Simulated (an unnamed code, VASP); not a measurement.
# Timings for Al32NO47: PBE, HSE06 and more

The system is a supercell of composition Al32NO47 with a charge of +1 per cell. A run at the HSE06 level (80 atoms, 1×1×1 k mesh) took 1.9 min in the unnamed code, on 8 threads of an Arm Neoverse V2, building on an earlier run.

Cell: 80 atoms, edges of 10.361 Å, angles of 55.3°, 8.76 Å³ per atom. Single points with forces, computed with the unnamed code. Settings: a 1×1×1 k mesh; spin-polarised; total moment held. Each one ran with 8 threads of an Arm Neoverse V2.

| Method | Basis | Gap (eV) | Largest force (eV/Å) | Net moment (μB) | Wall time | Notes |
| --- | --- | --- | --- | --- | --- | --- |
| PBE | PAW (an earlier set), 420 eV | 0.67 | 0.006 | 2.00 | 3.9 s | started from an earlier run |
| r²SCAN | PAW (an earlier set), 500 eV | 0.97 | 0.423 | 2.00 | 17 s |  |
| HSE06 | PAW (an earlier set), 420 eV | 2.05 | 0.837 | 2.00 | 1.9 min | started from an earlier run; also populations, field gradients and analysis of states |

No ratio to PBE is drawn for r²SCAN or HSE06, since the runs differ in settings. From PBE to HSE06 the gap goes from 0.67 to 2.05 eV.

The cell is the same as above. Single points with forces, stress and populations, run with VASP 6.6.1. Settings: a 1×1×1 k mesh; spin-polarised; total moment held.

| Method | Basis | Largest force (eV/Å) | Net moment (μB) | Hardware |
| --- | --- | --- | --- | --- |
| PBE | PAW (Al, N, O), 520 eV | 0.019 | 2.00 | 1 MPI rank, Intel Xeon Platinum 8259CL (Cascade Lake) |
| r²SCAN | PAW (Al, N, O), 580 eV | 0.424 | 2.00 | 1 × NVIDIA H100 + 1 MPI rank, AMD EPYC 7R13 (Zen 3) |

The HSE06 run was launched with `dft run input.yaml --threads 8 --pin off --max-ram 19783MiB --backend cpu --events-out ev --progress --plain --runs-dir out`.

Each time is the wall time of a single run on a host shared with other jobs, which makes it rough. The unnamed code was a development build of December 2026, and later builds may differ in speed. With spin, its times can include a search for a lower state. Gaps lie between the cell's highest filled and lowest empty level on the k mesh. The 1×1×1 mesh is coarse, and a denser one would cost more. Results belong to these settings; their convergence is not shown here.
